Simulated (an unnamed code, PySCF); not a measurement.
# What r²SCAN cost for C3H8OSi

C3H8OSi (SMILES C=C[SiH2]OC) has 13 atoms, and is taken here as neutral and with spin multiplicity 1.

Neighbour distances include: Si–O 1.62 Å, Si–C 1.89 Å, C–O 1.39 Å, C–C 1.32 Å. Single points, computed with the unnamed code. Each one ran with 2 threads of an Arm Neoverse V1.
- r²SCAN-D4 (def2-SVP, 114 functions; no search from other starts): 1.9 s; energy −483.46252 hartree
- HF (STO-3G, 37 functions): 0.18 s; energy −476.28948 hartree

No ratio is drawn from the two times, since the runs differ in settings.

Another geometry was used too. Neighbour distances include: Si–O 1.62 Å, Si–C 1.88 Å, C–O 1.39 Å, C–C 1.32 Å. TDDFT calculation with polarisability and fields on a grid, computed with PySCF 2.14.0 (with in-house routines). Settings: def2-SVPD (171 functions); density fitting; PBE0 (6 singlets and 2 triplets). Result: lowest singlet excitation 6.73 eV, HOMO–LUMO gap 7.60 eV.

The r²SCAN-D4/def2-SVP run was launched with `dft run input.yaml --threads 2 --pin off --max-ram 4350MiB --events-out events.jsonl --progress --plain --runs-dir runs`.

Times are wall-clock times, each measured once on a shared host, where other jobs can slow it. The unnamed code was a development build of December 2026, and later builds may differ in speed. Unless noted, its times include a search for a lower state from other starts. Results belong to these settings; their convergence is not shown here.
